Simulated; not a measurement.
# Timings for Si2H2OF2: HF and r²SCAN

Si2H2OF2 (SMILES F[SiH]1O[SiH]1F) has 7 atoms, and is taken here as neutral and with spin multiplicity 1. A run at the r²SCAN-D4/def2-SVP level (88 basis functions) took 2.3 s, on 1 thread of an AMD EPYC 7R43 (Zen 3). Every run below took under ten seconds.

Neighbour distances: Si–Si 2.22 Å, Si–F 1.60 Å, Si–O 1.69 to 1.70 Å, Si–H 1.44 Å. Single points, run with an electronic-structure code. Each run used 1 thread of an AMD EPYC 7R43 (Zen 3).
- r²SCAN-D4 (def2-SVP, 88 functions; no search from other starts): 2.3 s; energy −854.66078 hartree, HOMO–LUMO gap 4.48 eV
- HF (STO-3G, 35 functions): 0.24 s; energy −842.27481 hartree

No ratio is drawn from the two times, since the runs differ in settings.

The r²SCAN-D4/def2-SVP run was launched with `dft run input.yaml --threads 1 --pin off --max-ram 2610MiB --events-out events.jsonl --progress --plain --runs-dir runs`.

Each time is the wall time of a single run on a host shared with other jobs, which makes it rough. The times of the program are those of a development build of December 2026. Unless noted, its times include a search for a lower state from other starts. The results hold for the settings shown, and need not be converged.
